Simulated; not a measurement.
# AgIn32O48: results and run times by method

The system is a supercell of composition AgIn32O48 with a charge of −1 per cell. A run at the HSE06 level (81 atoms, 1×1×1 k mesh) needed 2.5 min, on 8 threads of an Intel Xeon Platinum 8259CL (Cascade Lake), building on an earlier run. Every run below took under five minutes.

Cell: 81 atoms, edges of 10.289 Å, angles of 90°, 13.45 Å³ per atom. Single points with forces, computed with an electronic-structure code. Settings: a 1×1×1 k mesh; no spin polarisation. Each run used 8 threads of an Intel Xeon Platinum 8259CL (Cascade Lake).
- PBE (plane waves to 420 eV with PAW (an earlier set); started from an earlier run): 7.6 s; gap 2.65 eV, largest force 0.005 eV/Å
- r²SCAN (plane waves to 500 eV with PAW (an earlier set)): 21 s; gap 2.65 eV, largest force 0.096 eV/Å
- HSE06 (plane waves to 420 eV with PAW (an earlier set); started from an earlier run; also populations and analysis of states): 2.5 min; gap 2.86 eV, largest force 0.169 eV/Å

No ratio to PBE is drawn for r²SCAN or HSE06, since the runs differ in settings. The gap is 0.21 eV wider with HSE06 than with PBE. At one k point in this cell, the results of HSE06 may be off.

The HSE06 run was launched with `dft run input.yaml --threads 8 --pin off --max-ram 19783MiB --backend cpu --events-out ev --progress --plain --runs-dir out`.

Times are wall-clock times, each measured once on a host shared with other jobs, which makes it rough. The program was a development build of December 2026, and later builds may differ in speed. Gaps lie between the cell's highest filled and lowest empty level on the k mesh. Results belong to these settings; their convergence is not shown here.
